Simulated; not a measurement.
# The cost of calculations on SiSbH6F

SiSbH6F (SMILES F[SiH3].[SbH3]) has 9 atoms, and is taken here as neutral and with spin multiplicity 1. A run at the CCSD(T)/def2-TZVPPD level (246 basis functions) took 99 s, on 4 threads of an Intel Xeon Platinum 8259CL (Cascade Lake). Every run below took under five minutes.

Neighbour distances: Si–F 1.60 Å, Sb–H 1.71 Å, Si–H 1.48 Å. No bond of normal length joins SiH3F and SbH3, which come within 3.06 Å. Single points, computed with an electronic-structure code. Settings: core potential. Each run used 4 threads of an Intel Xeon Platinum 8259CL (Cascade Lake).

| Method | Basis | Energy (hartree) | Correlation energy (hartree) | HOMO–LUMO gap (eV) | Wall time | Notes |
| --- | --- | --- | --- | --- | --- | --- |
| BLYP-D4 | def2-TZVPPD (246 functions) | −633.21373 | – | – | 2.4 s |  |
| PBE-D4 | def2-TZVPPD (246 functions) | −633.00997 | – | – | 1.9 s |  |
| B97M-V | def2-TZVPPD (246 functions) | −633.16531 | – | – | 7.0 s |  |
| r²SCAN-D4 | def2-TZVPPD (246 functions) | −633.29592 | – | – | 3.6 s |  |
| B3LYP-D4 | def2-TZVPPD (246 functions) | −633.39921 | – | – | 3.3 s |  |
| PBE0-D4 | def2-TZVPPD (246 functions) | −633.05622 | – | 6.96 | 3.2 s |  |
| ωB97M-V | def2-TZVPPD (246 functions) | −633.16575 | – | – | 9.0 s |  |
| B2PLYP | def2-TZVPPD (246 functions) | −632.88641 | – | – | 6.0 s | 10 frozen orbitals |
| MP2 | def2-QZVPPD (428 functions) | −632.25770 | −1.02919 | – | 16 s | 10 frozen orbitals |
| CCSD(T) | def2-TZVPPD (246 functions) | −632.02471 | −0.81213 | – | 99 s | 10 frozen orbitals |

On like hardware and at like settings, ωB97M-V/def2-TZVPPD took about 4.7 times as long as PBE-D4/def2-TZVPPD, B2PLYP/def2-TZVPPD about 3.2 times and CCSD(T)/def2-TZVPPD about 52 times. No ratio to PBE-D4/def2-TZVPPD is drawn for MP2/def2-QZVPPD, since the runs differ in settings.

The CCSD(T)/def2-TZVPPD run was launched with `dft run in.yaml --threads 4 --pin off --events-out ev --progress --plain --max-ram 9574MiB`.

Each time is the wall time of a single run on a host shared with other jobs, which makes it rough. The times of the program are those of a development build of December 2026. Unless noted, its times include a search for a lower state from other starts. Results belong to these settings; their convergence is not shown here.
